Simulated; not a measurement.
# Zn32NS31 at 2 levels of theory: results, times and hardware

The system is a supercell of composition Zn32NS31. A run at the HSE06 level (64 atoms, 1×1×1 shifted k mesh) needed 3.2 min, on one NVIDIA GB300 GPU and 8 threads of an Arm Neoverse V2. Every run below took under five minutes.

Cell: 64 atoms, edges of 10.713 Å, angles of 90°, 19.21 Å³ per atom. Single point with forces, populations and analysis of states, computed with an electronic-structure code. Settings: plane waves to 420 eV with PAW; a 1×1×1 shifted k mesh; spin-polarised; symmetry off. HSE06 took 3.2 min on one NVIDIA GB300 GPU and 8 threads of an Arm Neoverse V2. Result: gap 0.25 eV, largest force 0.213 eV/Å, net moment 1.00 μB.

At one k point in this cell, the results of HSE06 may be off.

Starting cell: 64 atoms, edges of 10.713 Å, angles of 90°, 19.21 Å³ per atom. Its atoms' positions may differ from those above. Relaxation of the atoms, run with an electronic-structure code. Further output: populations. Settings: plane waves to 420 eV with PAW; a 1×1×1 shifted k mesh; spin-polarised; symmetry off. PBEsol took 10 s on one NVIDIA GB300 GPU and 8 threads of an Arm Neoverse V2. Result: no gap, net moment 0.83 μB.

The HSE06 run was launched with `dft run in.yaml --threads 8 --pin off --max-ram 118750MiB --runs-dir r --events-out ev --progress --plain --backend cuda --devices 0,`.

Times are wall-clock times, each measured once on a host shared with other jobs, which makes it rough. Other jobs may have used the GPU too. The times of the program are those of a development build of December 2026. With spin, its times can include a search for a lower state. Gaps lie between the cell's highest filled and lowest empty level on the k mesh. The 1×1×1 mesh is coarse, and a denser one would cost more. Results belong to these settings; their convergence is not shown here.
